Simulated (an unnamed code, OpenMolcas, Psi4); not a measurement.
C2H7BO: results and run times by method

C2H7BO has 11 atoms, and is taken here with a charge of +1 and with spin multiplicity 2. A run at the CCSD(T)/cc-pVDZ level (91 basis functions) needed 2.1 min in the unnamed code, on 1 thread of an Arm Neoverse V2.

Neighbour distances include: C–O 1.41 Å, B–O 1.35 Å, B–C 1.56 Å, C–H 1.09 to 1.10 Å. Single points, computed with the unnamed code. Settings: cc-pVDZ (91 functions); unrestricted. Hardware for each run: 1 thread of an Arm Neoverse V2.

Method   Energy (hartree)  Correlation energy (hartree)  Wall time  Notes
PBE      −179.92126        –                             14 s
revPBE   −180.10850        –                             14 s
r²SCAN   −180.05314        –                             25 s
HF       −179.03276        –                             9.0 s
B3LYP    −180.16220        –                             18 s
PBE0     −179.93621        –                             18 s
ωB97M-V  −180.05090        –                             2.8 min
B2PLYP   −179.95536        –                             31 s       4 frozen orbitals
MP2      −179.53733        −0.50457                      8.7 s      4 frozen orbitals
RPA@PBE  −179.91729        −0.93710                      35 s       4 frozen orbitals
CCSD(T)  −179.61679        −0.58403                      2.1 min    4 frozen orbitals

No ratio to PBE is drawn for the higher levels, because of different settings or searches for a lower state. MP2 gives 86 % of the correlation energy of CCSD(T).

The geometry is the same as above. Single points, run with Psi4 1.11. Settings: cc-pVDZ (91 functions); unrestricted.

Method      Energy (hartree)  Correlation energy (hartree)  Notes
HF          −179.02112        –
CAM-B3LYP   −180.05259        –
DSD-PBEP86  −179.75539        –                             4 frozen orbitals; density fitting for correlation
MP2         −179.57468        −0.55356                      4 frozen orbitals
MP3         −179.60722        −0.58610                      4 frozen orbitals
CCSD        −179.61982        −0.59870                      4 frozen orbitals

MP2 gives 92 % of the correlation energy of CCSD.

The geometry is the same as above. Single points, computed with OpenMolcas 26.06. Settings: cc-pVDZ (91 functions); unrestricted. Each run used 1 thread of an AMD EPYC 7R43 (Zen 3).

Method  Energy (hartree)
PBE     −179.92126
r²SCAN  −180.05314
HF      −179.02112
B3LYP   −180.16220

No ratio to PBE is drawn for r²SCAN or B3LYP, because of possibly different loads on the hosts.

The CCSD(T) run was launched with:
    dft run input.yaml --threads 1 --pin off --max-ram 3480MiB --events-out events.jsonl --progress --plain --runs-dir runs

Times are wall-clock times, each measured once on a shared host, where other jobs can slow it. The unnamed code was a development build of December 2026, and later builds may differ in speed. Unless noted, its times include a search for a lower state from other starts. Results belong to these settings; their convergence is not shown here.
